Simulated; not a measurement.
# How long does B2PLYP take for Cu6O?

Cu6O has 7 atoms, and is taken here with a charge of +1 and with spin multiplicity 2. A run at the B2PLYP/def2-SVP level (200 basis functions) took 39 s, on 4 threads of an Arm Neoverse V2, building on an earlier run. Every run below took under a minute.

Neighbour distances: Cu–Cu 2.29 to 2.51 Å, Cu–O 1.86 to 1.94 Å. Single points, computed with an electronic-structure code. Settings: def2-SVP (200 functions); unrestricted; no search from other starts. Each one ran with 4 threads of an Arm Neoverse V2.
- PBE-D4 (started from an earlier run): 12 s; energy −9915.24147 hartree
- PBE0-D4: 37 s; energy −9915.21282 hartree
- B2PLYP (55 frozen orbitals; started from an earlier run): 39 s; energy −9914.65706 hartree

No ratio to PBE-D4 is drawn for PBE0-D4 or B2PLYP, because of different settings or a start from an earlier run.

The B2PLYP run was launched with `dft run in.yaml --threads 4 --pin off --events-out ev --progress --plain --max-ram 4787MiB`.

Times are wall-clock times, each measured once on a shared host, where other jobs can slow it. The times of the program are those of a development build of December 2026. The results hold for the settings shown, and need not be converged.
